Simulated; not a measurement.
# How long does CCSD(T) take for AlBNH?

AlBNH (SMILES [B]1=[N][AlH]1) has 4 atoms, and is taken here as neutral and with spin multiplicity 1. A run at the CCSD(T)/def2-TZVPP level (118 basis functions) took 4.5 s, on 1 thread of an Intel Xeon Platinum 8488C (Sapphire Rapids).

Neighbour distances: Al–N 1.79 Å, Al–B 1.97 Å, B–N 1.34 Å, Al–H 1.59 Å. Single points, computed with an electronic-structure code. Each one ran with 1 thread of an Intel Xeon Platinum 8488C (Sapphire Rapids).
- r²SCAN-D4 (def2-SVP, 51 functions; no search from other starts): 0.64 s; energy −322.35230 hartree, HOMO–LUMO gap 3.12 eV
- HF (STO-3G, 20 functions): 0.10 s; energy −317.57751 hartree

No ratio is drawn from the two times, since the runs differ in settings.

Another geometry was used too. Neighbour distances: Al–N 1.78 Å, Al–B 1.99 Å, B–N 1.30 Å, Al–H 1.57 Å. Single point, run with an electronic-structure code. Settings: def2-TZVPP (118 functions). CCSD(T) (7 frozen orbitals) took 4.5 s on 1 thread of an Intel Xeon Platinum 8488C (Sapphire Rapids). Result: energy −321.99884 hartree, correlation energy −0.39380 hartree.

The CCSD(T)/def2-TZVPP run was launched with `dft run input.yaml --threads 1 --pin off --max-ram 2610MiB --events-out events.jsonl --progress --plain --runs-dir runs`.

Each time is the wall time of a single run on a host shared with other jobs, which makes it rough. The times of the program are those of a development build of December 2026. Unless noted, its times include a search for a lower state from other starts. The results hold for the settings shown, and need not be converged.
